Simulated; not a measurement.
# Timings for CH2AlNaS: PBE, CCSD(T) and more

CH2AlNaS has 6 atoms, and is taken here as neutral and with spin multiplicity 1. A run at the CCSD(T)/def2-TZVPP level (175 basis functions) needed 50 s, on 2 threads of an Arm Neoverse V2.

Neighbour distances include: Al–S 2.54 Å, Na–Al 2.88 Å, C–S 1.64 Å, Al–C 1.97 Å. Single points, run with an electronic-structure code. Settings: def2-TZVPP (175 functions). Each run used 2 threads of an Arm Neoverse V2.
- PBE-D4: 3.3 s; energy −841.75076 hartree
- r²SCAN-D4: 8.0 s; energy −842.10735 hartree
- B3LYP-D4: 3.9 s; energy −842.27959 hartree
- PBE0-D4: 3.8 s; energy −841.81634 hartree, HOMO–LUMO gap 2.76 eV
- ωB97M-V: 14 s; energy −842.14288 hartree
- CCSD(T) (12 frozen orbitals): 50 s; energy −840.96604 hartree, correlation energy −0.64479 hartree

At the same numerical settings on the same kind of machine, r²SCAN-D4 took about 2.5 times as long as PBE-D4, ωB97M-V about 4.2 times and CCSD(T) about 15 times.

The CCSD(T) run was launched with `dft run in.yaml --threads 2 --pin off --events-out ev --progress --plain --max-ram 4352MiB`.

Times are wall-clock times, each measured once on a host shared with other jobs, which makes it rough. The program was a development build of December 2026, and later builds may differ in speed. Unless noted, its times include a search for a lower state from other starts. The results hold for the settings shown, and need not be converged.
